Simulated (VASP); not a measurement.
# What PBE and r²SCAN cost for Ti4AlC3

The system is a crystal of composition Ti4AlC3. A relaxation of cell and atoms at the r²SCAN level (16 atoms, 12×12×2 k mesh) took 77 min in VASP, with 4 MPI ranks on an Intel Xeon 6975P-C (Granite Rapids).

Starting cell: 16 atoms, space group P6_3/mmc, edges of 3.060, 3.060 and 23.610 Å, angles of 90°, 90° and 120°, 11.97 Å³ per atom. Relaxations of cell and atoms, computed with VASP 6.6.1. Settings: plane waves to 600 eV with PAW (Al, C, Ti_sv); no spin polarisation.
- PBE (9×9×1 mesh): 57 min with 1 MPI rank on an Intel Xeon Platinum 8375C (Ice Lake); relaxed volume 12.12 Å³/atom, no gap
- r²SCAN (12×12×2 mesh): 77 min with 4 MPI ranks on an Intel Xeon 6975P-C (Granite Rapids); relaxed volume 12.07 Å³/atom, no gap

No cost ratio is given, since the runs differ in hardware and settings.

The r²SCAN run was launched with `mpirun -np 4 vasp_std > vasp.out`.

Each time is the wall time of a single run on a shared host, where other jobs can slow it. The results hold for the settings shown, and need not be converged.
